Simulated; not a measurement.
# CH2Ge2O at 2 levels of theory: results, times and hardware

CH2Ge2O has 6 atoms, and is taken here as neutral and with spin multiplicity 1. A run at the r²SCAN-D4/def2-SVP level (102 basis functions) needed 7.8 s, on 1 thread of an AMD EPYC (Zen 3). Every run below took under ten seconds.

Neighbour distances include: Ge–Ge 2.81 Å, Ge–O 1.94 Å, Ge–C 1.93 to 1.94 Å, C–O 1.49 Å. No bond of normal length joins CHGe2O and H, which come within 1.93 Å. Single points, computed with an electronic-structure code. Each one ran with 1 thread of an AMD EPYC (Zen 3).

| Method | Basis | Energy (hartree) | HOMO–LUMO gap (eV) | Wall time | Notes |
| --- | --- | --- | --- | --- | --- |
| r²SCAN-D4 | def2-SVP (102 functions) | −4267.80717 | 3.85 | 7.8 s | no search from other starts |
| HF | STO-3G (48 functions) | −4215.82421 | – | 1.2 s |  |

No cost ratio is given, since the runs differ in settings.

The r²SCAN-D4/def2-SVP run was launched with `dft run input.yaml --threads 1 --pin off --max-ram 2610MiB --events-out events.jsonl --progress --plain --runs-dir runs`.

Each time is the wall time of a single run on a host shared with other jobs, which makes it rough. The times of the program are those of a development build of December 2026. Unless noted, its times include a search for a lower state from other starts. Results belong to these settings; their convergence is not shown here.
